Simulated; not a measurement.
# Timings for Sn12GeH20: PBE, PBE0 and more

Sn12GeH20 has 33 atoms, and is taken here with a charge of +1 and with spin multiplicity 2. A run at the PBE0-D4/def2-TZVP level (768 basis functions) needed 21 s, on one NVIDIA H100 GPU and 2 threads of an AMD EPYC 7R13 (Zen 3). Every run below took under a minute.

Neighbour distances: Sn–Sn 2.81 to 2.82 Å, Sn–Ge 2.64 Å, Sn–H 1.74 Å, Ge–H 1.57 Å. Single points, run with an electronic-structure code. Settings: def2-TZVP (768 functions); unrestricted; no search from other starts; density fitting; core potential. Each one ran with one NVIDIA H100 GPU and 2 threads of an AMD EPYC 7R13 (Zen 3).

| Method | Energy (hartree) | Wall time | Notes |
| --- | --- | --- | --- |
| PBE-D4 | −4660.28039 | 17 s | started from an earlier run |
| PBE0-D4 | −4660.46148 | 21 s |  |
| r²SCANh-D4 | −4661.43661 | 25 s | started from an earlier run |

No ratio to PBE-D4 is drawn for PBE0-D4 or r²SCANh-D4, because of different settings or a start from an earlier run.

The PBE0-D4 run was launched with `dft run in.yaml --threads 2 --pin off --events-out ev --progress --plain --max-ram 32768MiB --backend cuda --devices 0, --max-vram 18GiB`.

Each time is the wall time of a single run on a shared host, where other jobs can slow it. Other jobs may have used the GPU too. The program was a development build of December 2026, and later builds may differ in speed. Results belong to these settings; their convergence is not shown here.
